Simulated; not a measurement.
# Timings for UH2O4: PBE and r²SCAN

The system is a periodic cell of composition UH2O4. A run at the r²SCAN level (28 atoms, 4×4×3 k mesh) took 3.5 min, on 1 thread of an Intel Xeon Platinum 8559C (Emerald Rapids).

Starting cell: 28 atoms, space group Pbca, edges of 5.644, 6.287 and 9.937 Å, angles of 90°, 12.59 Å³ per atom. Relaxation of the atoms, run with an electronic-structure code. Further output: populations and field gradients. Settings: plane waves to 420 eV with PAW; a 4×4×3 k mesh; no spin polarisation. PBE took 3.6 min on 1 thread of an Intel Xeon Platinum 8559C (Emerald Rapids). Result: gap 2.60 eV.

Cell: 28 atoms, space group Pbca, edges of 5.644, 6.287 and 9.937 Å, angles of 90°, 12.59 Å³ per atom. Single point with forces, stress, populations, fields on a grid and field gradients, run with an electronic-structure code. Settings: plane waves to 500 eV with PAW; a 4×4×3 k mesh; no spin polarisation. r²SCAN took 3.5 min on 1 thread of an Intel Xeon Platinum 8559C (Emerald Rapids). Result: gap 2.89 eV, pressure −2.5 GPa, largest force 0.606 eV/Å.

The forces show that the atoms are well away from equilibrium.

The r²SCAN run was launched with `dft run input.yaml --threads 1 --pin off --max-ram 3072MiB --backend cpu --events-out ev --progress --plain --runs-dir out`.

Each time is the wall time of a single run on a shared host, where other jobs can slow it. The program was a development build of December 2026, and later builds may differ in speed. Gaps are read on the k mesh, which can miss the band edges. Results belong to these settings; their convergence is not shown here.
